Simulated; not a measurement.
C5H6GeN2: results and run times by method

C5H6GeN2 (SMILES N#CC(C#N)=C[CH2][GeH3]) has 14 atoms, and is taken here as neutral and with spin multiplicity 1. A run at the CCSD(T)/def2-SVP level (160 basis functions) took 69 s, on 4 threads of an Arm Neoverse V1.

Neighbour distances include: Ge–C 2.01 Å, C–N 1.17 Å, C–C 1.38 to 1.47 Å, Ge–H 1.55 Å. Single points, run with an electronic-structure code. Each one ran with 4 threads of an Arm Neoverse V1.

Method   Basis                       Energy (hartree)  Correlation energy (hartree)  Wall time  Notes
MP2      def2-TZVPP (349 functions)  −2378.57811       −1.42250                      15 s       16 frozen orbitals
CCSD(T)  def2-SVP (160 functions)    −2377.83381       −1.28364                      69 s       16 frozen orbitals

No ratio is drawn from the two times, since the runs differ in settings.

Another geometry was used too. Neighbour distances include: Ge–C 2.00 Å, C–N 1.15 Å, C–C 1.35 to 1.47 Å, Ge–H 1.49 to 1.50 Å. Single point, run with an electronic-structure code. Settings: def2-SVP (160 functions); no search from other starts. r²SCAN-D4 took 2.5 s on 4 threads of an Arm Neoverse V1. Result: energy −2379.91009 hartree.

The CCSD(T)/def2-SVP run was launched with:
    dft run input.yaml --threads 4 --pin off --max-ram 7830MiB --events-out events.jsonl --progress --plain --runs-dir runs

Each time is the wall time of a single run on a shared host, where other jobs can slow it. The times of the program are those of a development build of December 2026. Unless noted, its times include a search for a lower state from other starts. The results hold for the settings shown, and need not be converged.
